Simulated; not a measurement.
# AlSiPH2F: results and run times by method

AlSiPH2F has 6 atoms, and is taken here with a charge of +1 and with spin multiplicity 3, which need not be its ground state. A run at the r²SCAN-D4/def2-SVP level (78 basis functions) needed 11 s, on 1 thread of an AMD EPYC (Zen 3).

Neighbour distances: Al–P 2.39 Å, Al–Si 2.45 Å, Al–F 1.64 Å, P–H 1.39 to 1.40 Å. Single points, run with an electronic-structure code. Settings: unrestricted. Each one ran with 1 thread of an AMD EPYC (Zen 3).
- r²SCAN-D4 (def2-SVP, 78 functions; no search from other starts): 11 s; energy −973.55456 hartree
- HF (STO-3G, 34 functions): 1.5 s; energy −960.53580 hartree

No cost ratio is given, since the runs differ in settings.

The r²SCAN-D4/def2-SVP run was launched with `dft run input.yaml --threads 1 --pin off --max-ram 2610MiB --events-out events.jsonl --progress --plain --runs-dir runs`.

Times are wall-clock times, each measured once on a host shared with other jobs, which makes it rough. The times of the program are those of a development build of December 2026. Unless noted, its times include a search for a lower state from other starts. The results hold for the settings shown, and need not be converged.
